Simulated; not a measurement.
# C4H9AlO at 3 levels of theory: results, times and hardware

C4H9AlO (SMILES C=C[CH2][Al]([CH3])[OH]) has 15 atoms, and is taken here as neutral and with spin multiplicity 1. A run at the CCSD(T)/def2-SVP level (133 basis functions) needed 31 s, on 2 threads of an Arm Neoverse V1.

Neighbour distances include: Al–O 1.71 Å, Al–C 1.96 to 1.97 Å, C–C 1.35 to 1.50 Å, O–H 0.96 Å. Single points, run with an electronic-structure code. Hardware for each run: 2 threads of an Arm Neoverse V1.

| Method | Basis | Energy (hartree) | Correlation energy (hartree) | Wall time | Notes |
| --- | --- | --- | --- | --- | --- |
| MP2 | def2-TZVPP (323 functions) | −474.64256 | −1.00153 | 13 s | 10 frozen orbitals |
| CCSD(T) | def2-SVP (133 functions) | −474.18213 | −0.89587 | 31 s | 10 frozen orbitals |

No ratio is drawn from the two times, since the runs differ in settings.

Another geometry was used too. Neighbour distances include: Al–O 1.64 Å, Al–C 2.00 to 2.03 Å, C–C 1.33 to 1.48 Å, O–H 0.95 Å. Single point, run with an electronic-structure code. Settings: def2-SVP (133 functions); no search from other starts. r²SCAN-D4 took 2.9 s on 2 threads of an Arm Neoverse V1. Result: energy −475.11633 hartree, HOMO–LUMO gap 4.78 eV.

The CCSD(T)/def2-SVP run was launched with `dft run input.yaml --threads 2 --pin off --max-ram 5220MiB --events-out events.jsonl --progress --plain --runs-dir runs`.

Times are wall-clock times, each measured once on a shared host, where other jobs can slow it. The times of the program are those of a development build of December 2026. Unless noted, its times include a search for a lower state from other starts. The results hold for the settings shown, and need not be converged.
